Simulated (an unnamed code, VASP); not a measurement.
# RhCd3N3 at 2 levels of theory: results, times and hardware

The system is a crystal of composition RhCd3N3. A relaxation of cell and atoms at the r²SCAN+rVV10 level (7 atoms, 6×6×6 k mesh) finished in 26 min in VASP, with 1 MPI rank on an Intel Xeon.

Starting cell: 7 atoms, space group Pm-3m, edges of 4.896 Å, angles of 90°, 16.77 Å³ per atom. Relaxation of cell and atoms, computed with VASP 6.6.1. Settings: plane waves to 660 eV with PAW (Cd, N, Rh_pv); a 6×6×6 k mesh; no spin polarisation. r²SCAN+rVV10 took 26 min with 1 MPI rank on an Intel Xeon. Result: relaxed volume 17.00 Å³/atom, no gap.

The time of r²SCAN+rVV10 includes a first relaxation with PBE, which took 5.7 min.

Starting cell: 7 atoms, space group P1, edges of 4.881, 4.867 and 4.827 Å, angles of 90.7°, 90° and 90.4°, 16.38 Å³ per atom. Relaxation of cell and atoms, computed with the unnamed code. Settings: plane waves to 420 eV with PAW; a 4×4×4 k mesh; no spin polarisation; PBEsol. Result: relaxed volume 16.37 Å³/atom, no gap.

Each step of the r²SCAN+rVV10 run was launched with `mpirun -np 1 vasp_std > vasp.out`.

Each time is the wall time of a single run on a host shared with other jobs, which makes it rough. The unnamed code was a development build of December 2026. The results hold for the settings shown, and need not be converged.
